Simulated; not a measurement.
# What r²SCAN and MP2 cost for CHAlFO

CHAlFO (SMILES O=[C][AlH][F]) has 5 atoms, and is taken here as neutral and with spin multiplicity 2. A run at the MP2/def2-TZVPP level (149 basis functions) finished in 4.8 s, on 1 thread of an Arm Neoverse V2.

Neighbour distances: Al–F 1.67 Å, Al–C 1.94 Å, C–O 1.16 Å, Al–H 1.56 Å. Single points, run with an electronic-structure code. Settings: unrestricted. Hardware for each run: 1 thread of an Arm Neoverse V2.

| Method | Basis | Energy (hartree) | Correlation energy (hartree) | Dipole (D) | Wall time | Notes |
| --- | --- | --- | --- | --- | --- | --- |
| PBE0 | def2-TZVPD (169 functions) | −455.99359 | – | 1.27 | 9.3 s | also forces |
| MP2 | def2-TZVPP (149 functions) | −455.49557 | −0.68329 | – | 4.8 s | 8 frozen orbitals |
| CCSD(T) | def2-SVP (65 functions) | −455.02361 | −0.56752 | – | 6.0 s | 8 frozen orbitals |

No ratio to PBE0/def2-TZVPD is drawn for MP2/def2-TZVPP or CCSD(T)/def2-SVP, since the runs differ in settings.

Another geometry was used too. Neighbour distances: Al–F 1.64 Å, Al–C 2.03 Å, C–O 1.17 Å, Al–H 1.53 Å. Single point, run with an electronic-structure code. Settings: def2-SVP (65 functions); unrestricted; no search from other starts. r²SCAN-D4 took 4.8 s on 1 thread of an Arm Neoverse V2. Result: energy −455.83704 hartree.

The MP2/def2-TZVPP run was launched with `dft run input.yaml --threads 1 --pin off --max-ram 2610MiB --events-out events.jsonl --progress --plain --runs-dir runs`.

Each time is the wall time of a single run on a host shared with other jobs, which makes it rough. The times of the program are those of a development build of December 2026. Unless noted, its times include a search for a lower state from other starts. The results hold for the settings shown, and need not be converged.
